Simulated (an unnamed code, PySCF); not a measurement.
The cost of calculations on C4H10GeO

C4H10GeO (SMILES CCC=C[O][GeH3]) has 16 atoms, and is taken here as neutral and with spin multiplicity 1.

Neighbour distances include: Ge–O 1.75 Å, C–O 1.37 Å, C–C 1.32 to 1.53 Å, Ge–H 1.49 to 1.50 Å. Single points, computed with the unnamed code. Hardware for each run: 4 threads of an Intel Xeon Platinum 8375C (Ice Lake).

Method     Basis                     Energy (hartree)  Wall time  Notes
r²SCAN-D4  def2-SVP (152 functions)  −2310.07099       1.2 s      no search from other starts
HF         STO-3G (53 functions)     −2281.03740       0.22 s

No cost ratio is given, since the runs differ in settings.

Neighbour distances include: Ge–O 1.75 Å, C–O 1.37 Å, C–C 1.32 to 1.53 Å, Ge–H 1.49 to 1.50 Å. NMR calculation with field gradients, computed with PySCF 2.14.0 (with in-house routines). Settings: pcSseg-1 (176 functions); density fitting; PBE0. Result: mean C shielding 109.9 ppm, mean H shielding 28.36 ppm, HOMO–LUMO gap 6.62 eV.

The r²SCAN-D4/def2-SVP run was launched with:
    dft run input.yaml --threads 4 --pin off --max-ram 7830MiB --events-out events.jsonl --progress --plain --runs-dir runs

Times are wall-clock times, each measured once on a host shared with other jobs, which makes it rough. The times of the unnamed code are those of a development build of December 2026. Unless noted, its times include a search for a lower state from other starts. Results belong to these settings; their convergence is not shown here.
